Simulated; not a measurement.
# C6H9 at 2 levels of theory: results, times and hardware

C6H9 (SMILES CC1=C[C+](C)C1) has 15 atoms, and is taken here with a charge of +1 and with spin multiplicity 1. A run at the r²SCAN-D4/def2-SVP level (129 basis functions) took 3.0 s, on 2 threads of an Intel Xeon at 2.7 GHz. Every run below took under ten seconds.

Neighbour distances: C–C 1.39 to 1.52 Å, C–H 1.07 to 1.10 Å. Single points, run with an electronic-structure code. Each run used 2 threads of an Intel Xeon at 2.7 GHz.

| Method | Basis | Energy (hartree) | Wall time | Notes |
| --- | --- | --- | --- | --- |
| r²SCAN-D4 | def2-SVP (129 functions) | −233.40999 | 3.0 s | no search from other starts |
| HF | STO-3G (39 functions) | −229.41487 | 0.43 s |  |

No ratio is drawn from the two times, since the runs differ in settings.

The r²SCAN-D4/def2-SVP run was launched with `dft run input.yaml --threads 2 --pin off --max-ram 4350MiB --events-out events.jsonl --progress --plain --runs-dir runs`.

Times are wall-clock times, each measured once on a shared host, where other jobs can slow it. The program was a development build of December 2026, and later builds may differ in speed. Unless noted, its times include a search for a lower state from other starts. Results belong to these settings; their convergence is not shown here.
